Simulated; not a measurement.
Timings for Hf6NO16: PBE, HSE06 and more

The system is a supercell of composition Hf6NO16 with a charge of −3 per cell. A run at the HSE06 level (23 atoms, 1×1×1 shifted k mesh) took 27 s, on one NVIDIA H100 GPU and 2 threads of an AMD EPYC 7R13 (Zen 3), building on an earlier run. Every run below took under a minute.

Cell: 23 atoms, edges of 7.471, 6.784 and 7.336 Å, angles of 63.8°, 65.7° and 61.7°, 12.35 Å³ per atom. Single points with forces, computed with an electronic-structure code. Settings: a 1×1×1 shifted k mesh; no spin polarisation. Each run used one NVIDIA H100 GPU and 2 threads of an AMD EPYC 7R13 (Zen 3).

Method  Basis                         Gap (eV)  Largest force (eV/Å)  Wall time  Notes
PBE     PAW (an earlier set), 420 eV  2.57      0.016                 5.1 s      started from an earlier run; also populations and analysis of states
r²SCAN  PAW (an earlier set), 500 eV  2.89      0.632                 8.7 s
HSE06   PAW (an earlier set), 420 eV  4.17      1.622                 27 s       started from an earlier run; also populations and analysis of states

No ratio to PBE is drawn for r²SCAN or HSE06, because of different settings or a start from an earlier run. The gap is 1.60 eV wider with HSE06 than with PBE.

Each time is the wall time of a single run on a host shared with other jobs, which makes it rough. Other jobs may have used the GPU too. The times of the program are those of a development build of December 2026. Gaps lie between the cell's highest filled and lowest empty level on the k mesh. The 1×1×1 mesh is coarse, and a denser one would cost more. Results belong to these settings; their convergence is not shown here.
